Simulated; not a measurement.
CH4ClFOTi at 2 levels of theory: results, times and hardware

CH4ClFOTi has 9 atoms, and is taken here with a charge of −1 and with spin multiplicity 2. A run at the revPBE0/x2c-TZVPPall level (255 basis functions) took 55 s, on 4 threads of an Arm Neoverse N1.

Neighbour distances include: Ti–Cl 2.20 Å, Ti–F 1.75 Å, Ti–O 1.76 Å, Ti–C 2.04 Å. Single points, computed with an electronic-structure code. Each one ran with 4 threads of an Arm Neoverse N1.

Method            Basis                         Energy (hartree)  Wall time  Notes
CAM-B3LYP-D3(BJ)  aug-cc-pVDZ (191 functions)   −1525.51634       67 s       restricted open-shell
revPBE0           x2c-TZVPPall (255 functions)  −1531.23626       55 s       unrestricted; scalar-relativistic; also forces

No cost ratio is given, since the runs differ in settings.

The revPBE0/x2c-TZVPPall run was launched with:
    dft run in.yaml --threads 4 --pin off --events-out ev --progress --plain --max-ram 10444MiB

Times are wall-clock times, each measured once on a host shared with other jobs, which makes it rough. The times of the program are those of a development build of December 2026. Unless noted, its times include a search for a lower state from other starts. Results belong to these settings; their convergence is not shown here.
